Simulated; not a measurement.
What PBE and CCSD(T) cost for GaH2Cl2F

GaH2Cl2F has 6 atoms, and is taken here as neutral and with spin multiplicity 1. A run at the CCSD(T)/def2-TZVPP level (191 basis functions) took 78 s, on 4 threads of an Intel Xeon at 2.5 GHz. Every run below took under five minutes.

Neighbour distances: Ga–Cl 2.11 Å, Ga–F 1.74 Å, H–H 0.75 Å. No bond of normal length joins GaCl2F and H2, which come within 2.39 Å. The geometry need not be a minimum. Single points, computed with an electronic-structure code. Each one ran with 4 threads of an Intel Xeon at 2.5 GHz.

Method     Basis                       Energy (hartree)  Correlation energy (hartree)  HOMO–LUMO gap (eV)  Wall time  Notes
BLYP-D4    def2-TZVPP (191 functions)  −2946.56256       –                             –                   2.2 s
PBE-D4     def2-TZVPP (191 functions)  −2945.73717       –                             –                   1.9 s
B97M-V     def2-TZVPP (191 functions)  −2945.85665       –                             –                   8.0 s
r²SCAN-D4  def2-TZVPP (191 functions)  −2946.39295       –                             –                   4.1 s
HF         STO-3G (43 functions)       −2909.33213       –                             –                   0.40 s
B3LYP-D4   def2-TZVPP (191 functions)  −2946.59032       –                             –                   3.6 s
PBE0-D4    def2-TZVPP (191 functions)  −2945.85147       –                             7.93                3.6 s
ωB97M-V    def2-TZVPP (191 functions)  −2946.32285       –                             –                   9.5 s
B2PLYP     def2-TZVPP (191 functions)  −2945.82574       –                             –                   7.0 s      20 frozen orbitals
MP2        def2-QZVPP (346 functions)  −2944.31203       −1.18303                      –                   22 s       20 frozen orbitals
RPA@PBE    def2-TZVPP (191 functions)  −2944.35817       −1.37192                      –                   5.5 s      20 frozen orbitals
CCSD(T)    def2-TZVPP (191 functions)  −2943.99312       −0.93503                      –                   78 s       20 frozen orbitals

At the same numerical settings on the same kind of machine, B2PLYP/def2-TZVPP took about 3.7 times as long as PBE-D4/def2-TZVPP, RPA@PBE/def2-TZVPP about 2.9 times and CCSD(T)/def2-TZVPP about 41 times. No ratio to PBE-D4/def2-TZVPP is drawn for MP2/def2-QZVPP, since the runs differ in settings.

The CCSD(T)/def2-TZVPP run was launched with:
    dft run in.yaml --threads 4 --pin off --events-out ev --progress --plain --max-ram 9574MiB

Times are wall-clock times, each measured once on a host shared with other jobs, which makes it rough. The times of the program are those of a development build of December 2026. Unless noted, its times include a search for a lower state from other starts. The results hold for the settings shown, and need not be converged.
